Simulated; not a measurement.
What HF and r²SCAN cost for C2HPSi

C2HPSi (SMILES [Si]1C2=PC12) has 5 atoms, and is taken here as neutral and with spin multiplicity 1. A run at the r²SCAN-D4/def2-SVP level (69 basis functions) finished in 0.89 s, on 1 thread of an Intel Xeon 6975P-C (Granite Rapids).

Neighbour distances: C–P 1.70 to 1.78 Å, Si–C 1.85 to 1.91 Å, C–C 1.72 Å, C–H 1.08 Å. Single points, computed with an electronic-structure code. Each one ran with 1 thread of an Intel Xeon 6975P-C (Granite Rapids).

Method     Basis                    Energy (hartree)  HOMO–LUMO gap (eV)  Wall time  Notes
r²SCAN-D4  def2-SVP (69 functions)  −707.13470        1.79                0.89 s     no search from other starts
HF         STO-3G (29 functions)    −697.67987        –                   0.14 s

No cost ratio is given, since the runs differ in settings.

The r²SCAN-D4/def2-SVP run was launched with:
    dft run input.yaml --threads 1 --pin off --max-ram 2610MiB --events-out events.jsonl --progress --plain --runs-dir runs

Times are wall-clock times, each measured once on a shared host, where other jobs can slow it. The program was a development build of December 2026, and later builds may differ in speed. Unless noted, its times include a search for a lower state from other starts. The results hold for the settings shown, and need not be converged.
